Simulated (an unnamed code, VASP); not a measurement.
What r²SCAN cost for CaGeO3

The system is a crystal of composition CaGeO3. A relaxation of cell and atoms at the r²SCAN+rVV10 level (10 atoms, 6×6×6 k mesh) needed 1.8 min in the unnamed code, on 4 threads of an AMD EPYC (Zen 3).

Starting cell: 10 atoms, space group R-3c, edges of 5.248 Å, angles of 60.8°, 10.40 Å³ per atom. Relaxation of cell and atoms, computed with the unnamed code. Settings: plane waves to 500 eV with PAW; a 6×6×6 k mesh; no spin polarisation. r²SCAN+rVV10 took 1.8 min on 4 threads of an AMD EPYC (Zen 3). Result: relaxed volume 10.28 Å³/atom, gap 2.77 eV.

The cell is the same as at the start above. Single point with forces, stress and fields on a grid, computed with VASP 6.6.1. Settings: plane waves to 600 eV with PAW (Ca_sv, Ge_d, O); a 6×6×6 k mesh; no spin polarisation; PBEsol. Result: gap 2.12 eV, pressure 0.2 GPa, largest force 0.022 eV/Å.

The r²SCAN+rVV10 run was launched with:
    dft run input.yaml --threads 4 --pin off --max-ram 4608MiB --backend cpu --events-out ev --progress --plain --runs-dir out

Each time is the wall time of a single run on a host shared with other jobs, which makes it rough. The times of the unnamed code are those of a development build of December 2026. Gaps are read on the k mesh, which can miss the band edges. The results hold for the settings shown, and need not be converged.
